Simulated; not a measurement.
What LDA and CCSD(T) cost for CH3BiF2O

CH3BiF2O (SMILES C[O][Bi]([F])[F]) has 8 atoms, and is taken here as neutral and with spin multiplicity 1. A run at the CCSD(T)/def2-TZVPP level (216 basis functions) took 4.1 min, on 4 threads of an Arm Neoverse V1. Every run below took under five minutes.

Neighbour distances: Bi–F 2.00 Å, Bi–O 2.02 Å, C–O 1.42 Å, C–H 1.09 Å. Single points, computed with an electronic-structure code. Settings: core potential. Each one ran with 4 threads of an Arm Neoverse V1.

Method     Basis                       Energy (hartree)  Correlation energy (hartree)  HOMO–LUMO gap (eV)  Dipole (D)  Wall time  Notes
LDA        def2-TZVPP (216 functions)  −527.21783        –                             4.49                –           1.2 s
BLYP-D4    def2-TZVPP (216 functions)  −529.61749        –                             4.53                –           2.0 s
B97M-V     def2-TZVPP (216 functions)  −529.57397        –                             5.10                –           11 s
r²SCAN-D4  def2-TZVPP (216 functions)  −529.62940        –                             5.16                3.17        5.5 s      also forces
HSE06-D4   def2-TZVPP (216 functions)  −529.33401        –                             6.09                –           3.1 s
PBE0-D4    def2-TZVPP (216 functions)  −529.34903        –                             6.86                –           2.9 s
ωB97X-V    def2-TZVPP (216 functions)  −529.53182        –                             11.27               –           7.0 s
PBE-QIDH   def2-TZVPP (216 functions)  −529.07773        –                             –                   –           6.0 s      8 frozen orbitals
MP2        def2-QZVPP (400 functions)  −528.67837        −1.55990                      –                   –           18 s       8 frozen orbitals
RPA@PBE    def2-TZVPP (216 functions)  −528.96620        −1.95299                      –                   –           7.5 s      8 frozen orbitals
CCSD(T)    def2-TZVPP (216 functions)  −528.47216        −1.37450                      –                   –           4.1 min    8 frozen orbitals

With matching settings and hardware, PBE-QIDH/def2-TZVPP took about 5.0 times as long as LDA/def2-TZVPP, RPA@PBE/def2-TZVPP about 6.3 times and CCSD(T)/def2-TZVPP about 200 times. No ratio to LDA/def2-TZVPP is drawn for r²SCAN-D4/def2-TZVPP or MP2/def2-QZVPP, since the runs differ in settings.

The CCSD(T)/def2-TZVPP run was launched with:
    dft run in.yaml --threads 4 --pin off --events-out ev --progress --plain --max-ram 10444MiB

Each time is the wall time of a single run on a host shared with other jobs, which makes it rough. The times of the program are those of a development build of December 2026. Unless noted, its times include a search for a lower state from other starts. The results hold for the settings shown, and need not be converged.
